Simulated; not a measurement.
# The cost of calculations on CH7OSi2

CH7OSi2 (SMILES C[SiH]O[SiH3]) has 11 atoms, and is taken here as neutral and with spin multiplicity 2. A run at the CCSD(T)/def2-TZVPP level (244 basis functions) needed 16 min, on 4 threads of an Arm Neoverse V2.

Neighbour distances: Si–O 1.64 Å, Si–C 1.87 Å, Si–H 1.48 to 1.50 Å, C–H 1.09 Å. Single points, run with an electronic-structure code. Settings: unrestricted. Each one ran with 4 threads of an Arm Neoverse V2.

| Method | Basis | Energy (hartree) | Correlation energy (hartree) | Dipole (D) | Wall time | Notes |
| --- | --- | --- | --- | --- | --- | --- |
| LDA | def2-TZVPP (244 functions) | −693.34993 | – | – | 1.5 s |  |
| revPBE-D4 | def2-TZVPP (244 functions) | −696.49189 | – | – | 2.7 s |  |
| B97M-V | def2-TZVPP (244 functions) | −696.46183 | – | – | 11 s |  |
| r²SCAN-D4 | def2-TZVPP (244 functions) | −696.52075 | – | 0.70 | 6.5 s | also forces |
| BHLYP-D4 | def2-TZVPP (244 functions) | −696.58749 | – | – | 4.9 s |  |
| HSE06-D4 | def2-TZVPP (244 functions) | −696.23969 | – | – | 5.5 s |  |
| PBE0-D4 | def2-TZVPP (244 functions) | −696.25978 | – | – | 4.6 s |  |
| B2PLYP | def2-TZVPP (244 functions) | −696.30308 | – | – | 6.0 s | 12 frozen orbitals |
| MP2 | def2-QZVPP (464 functions) | −695.51936 | −0.68736 | – | 22 s | 12 frozen orbitals |
| RPA@PBE | def2-TZVPP (244 functions) | −695.87655 | −1.12686 | – | 6.0 s | 12 frozen orbitals |
| CCSD(T) | def2-TZVPP (244 functions) | −695.51993 | −0.71280 | – | 16 min | 12 frozen orbitals |

No ratio to LDA/def2-TZVPP is drawn for the higher levels, because of different settings or searches for a lower state.

The CCSD(T)/def2-TZVPP run was launched with `dft run in.yaml --threads 4 --pin off --events-out ev --progress --plain --max-ram 10444MiB`.

Times are wall-clock times, each measured once on a host shared with other jobs, which makes it rough. The program was a development build of December 2026, and later builds may differ in speed. Unless noted, its times include a search for a lower state from other starts. The results hold for the settings shown, and need not be converged.
